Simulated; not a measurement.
# The cost of calculations on MoSeBr4

MoSeBr4 has 6 atoms, and is taken here as neutral and with spin multiplicity 1. A run at the RPA@PBE/def2-TZVP level (280 basis functions) took 11 s, on 4 threads of an Intel Xeon at 2.6 GHz, building on an earlier run. Every run below took under a minute.

Neighbour distances: Mo–Br 2.46 Å, Mo–Se 2.21 Å. Single points, run with an electronic-structure code. Settings: def2-TZVP (280 functions); no search from other starts; core potential; started from an earlier run. Hardware for each run: 4 threads of an Intel Xeon at 2.6 GHz.

| Method | Energy (hartree) | Correlation energy (hartree) | HOMO–LUMO gap (eV) | Dipole (D) | Wall time | Notes |
| --- | --- | --- | --- | --- | --- | --- |
| LDA | −12748.89096 | – | 0.95 | – | 2.5 s |  |
| PBE-D4 | −12764.77325 | – | 0.98 | – | 3.7 s |  |
| r²SCAN-D4 | −12766.59572 | – | 1.18 | 1.60 | 10 s | also forces |
| PBE0-D4 | −12765.12364 | – | 2.64 | – | 11 s |  |
| r²SCAN0-D4 | −12766.49652 | – | 2.81 | – | 16 s |  |
| B2PLYP | −12764.60520 | – | – | – | 17 s | 45 frozen orbitals |
| MP2 | −12759.11303 | −1.97212 | – | – | 23 s | 45 frozen orbitals |
| RPA@PBE | −12759.71914 | −2.69852 | – | – | 11 s | 45 frozen orbitals |

No ratio to PBE-D4 is drawn for the higher levels, because of different settings or a start from an earlier run.

The RPA@PBE run was launched with `dft run in.yaml --threads 4 --pin off --events-out ev --progress --plain --max-ram 4787MiB`.

Each time is the wall time of a single run on a shared host, where other jobs can slow it. The times of the program are those of a development build of December 2026. Results belong to these settings; their convergence is not shown here.
